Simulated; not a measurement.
# CH3AlGa at 4 levels of theory: results, times and hardware

CH3AlGa (SMILES [AlH2][CH-][Ga]) has 6 atoms, and is taken here with a charge of −1 and with spin multiplicity 1. A run at the CCSD(T)/def2-SVPD level (106 basis functions) finished in 21 s, on 2 threads of an AMD EPYC (Zen 3). Every run below took under a minute.

Neighbour distances: Ga–C 1.94 Å, Al–C 1.88 Å, Al–H 1.63 Å, C–H 1.11 Å. Single points, computed with an electronic-structure code. Each run used 2 threads of an AMD EPYC (Zen 3).

| Method | Basis | Energy (hartree) | Correlation energy (hartree) | HOMO–LUMO gap (eV) | Wall time | Notes |
| --- | --- | --- | --- | --- | --- | --- |
| PBE0 | def2-TZVPD (161 functions) | −2206.78582 | – | 3.88 | 9.9 s | also forces |
| MP2 | def2-TZVPPD (190 functions) | −2205.25187 | −0.48120 | – | 14 s | 15 frozen orbitals |
| CCSD(T) | def2-SVPD (106 functions) | −2204.87149 | −0.47428 | – | 21 s | 15 frozen orbitals |

No ratio to PBE0/def2-TZVPD is drawn for MP2/def2-TZVPPD or CCSD(T)/def2-SVPD, since the runs differ in settings.

Another geometry was used too. Neighbour distances: Ga–C 1.94 Å, Al–C 1.90 Å, Al–H 1.63 Å, C–H 1.14 Å. Single point, computed with an electronic-structure code. Settings: def2-SVPD (106 functions); no search from other starts. r²SCAN-D4 took 4.2 s on 2 threads of an AMD EPYC (Zen 3). Result: energy −2206.75339 hartree.

The CCSD(T)/def2-SVPD run was launched with `dft run input.yaml --threads 2 --pin off --max-ram 4350MiB --events-out events.jsonl --progress --plain --runs-dir runs`.

Times are wall-clock times, each measured once on a host shared with other jobs, which makes it rough. The program was a development build of December 2026, and later builds may differ in speed. Unless noted, its times include a search for a lower state from other starts. The results hold for the settings shown, and need not be converged.
